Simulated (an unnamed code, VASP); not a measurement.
# AgBO2 at 6 levels of theory: results, times and hardware

The system is a crystal of composition AgBO2. A run at the HSE06 level (4 atoms, 6×6×4 k mesh) needed 60 s in the unnamed code, on 2 threads of an Intel Xeon Platinum 8488C (Sapphire Rapids).

Cell: 4 atoms, space group P-4m2, edges of 2.597, 2.597 and 5.524 Å, angles of 90°, 9.31 Å³ per atom. Single points with forces, stress and bands on a path, run with the unnamed code. Settings: no spin polarisation. Each run used 2 threads of an Intel Xeon Platinum 8488C (Sapphire Rapids).

| Method | Basis | k mesh | Gap (eV) | Pressure (GPa) | Largest force (eV/Å) | Wall time | Notes |
| --- | --- | --- | --- | --- | --- | --- | --- |
| PBE | PAW, 420 eV | 10×10×6 | 1.24 | 5.9 | 0.042 | 5.4 s |  |
| r²SCAN | PAW, 500 eV | 10×10×6 | 1.63 | 0.0 | 0.000 | 9.1 s |  |
| HF | PAW, 420 eV | 6×6×4 | 11.28 | 3.3 | 0.292 | 79 s |  |
| HSE06 | PAW, 420 eV | 6×6×4 | 2.75 | −0.6 | 0.040 | 60 s |  |
| PBE0 | PAW, 420 eV | 6×6×4 | 3.50 | −0.6 | 0.030 | 62 s | also fields on a grid |

On like hardware and at like settings, HSE06 took about 0.76 times as long as HF. A ratio under one can come from fewer iterations or a quieter host. No ratio to HF is drawn for PBE0, since the runs differ in settings.

The cell is the same as above. Single points with forces and stress, run with VASP 6.6.1. Settings: no spin polarisation.

| Method | Basis | k mesh | Gap (eV) | Pressure (GPa) | Largest force (eV/Å) | Hardware | Notes |
| --- | --- | --- | --- | --- | --- | --- | --- |
| PBE | PAW (Ag, B, O), 600 eV | 10×10×6 | 1.25 | 5.7 | 0.094 | 1 MPI rank, Intel Xeon Platinum 8375C (Ice Lake) |  |
| r²SCAN | PAW (Ag, B, O), 660 eV | 8×8×4 | 1.62 | 0.6 | 0.033 | 1 MPI rank, Intel Xeon Platinum 8375C (Ice Lake) | also fields on a grid |
| PBE0 | PAW (Ag, B, O), 520 eV | 6×6×4 | 3.52 | −0.2 | 0.021 | 4 MPI ranks, Intel Xeon Platinum 8559C (Emerald Rapids) |  |

The starting cell is the same as above. Relaxation of cell and atoms, computed with the unnamed code. Settings: plane waves to 420 eV with PAW; a 6×6×4 k mesh; no spin polarisation. HSE06 took 3.2 min on 2 threads of an Intel Xeon Platinum 8488C (Sapphire Rapids). Result: relaxed volume 9.28 Å³/atom, gap 2.80 eV.

Starting cell: 4 atoms, space group P-4m2, edges of 2.620, 2.620 and 5.590 Å, angles of 90°, 9.59 Å³ per atom. Relaxations of cell and atoms, computed with the unnamed code. Settings: an 8×8×4 k mesh; no spin polarisation. Hardware for each run: 2 threads of an Intel Xeon Platinum 8488C (Sapphire Rapids).

| Method | Basis | Relaxed volume (Å³/atom) | Gap (eV) | Wall time |
| --- | --- | --- | --- | --- |
| PBEsol | PAW, 420 eV | 9.23 | 1.22 | 15 s |
| r²SCAN | PAW, 500 eV | 9.31 | 1.63 | 23 s |

No cost ratio is given, since the runs differ in settings.

The HSE06 (single point) run was launched with `dft run input.yaml --threads 2 --pin off --max-ram 2211MiB --backend cpu --events-out ev --progress --plain --runs-dir out`.

Each time is the wall time of a single run on a shared host, where other jobs can slow it. The times of the unnamed code are those of a development build of December 2026. Gaps are read on the k mesh, which can miss the band edges. The results hold for the settings shown, and need not be converged.
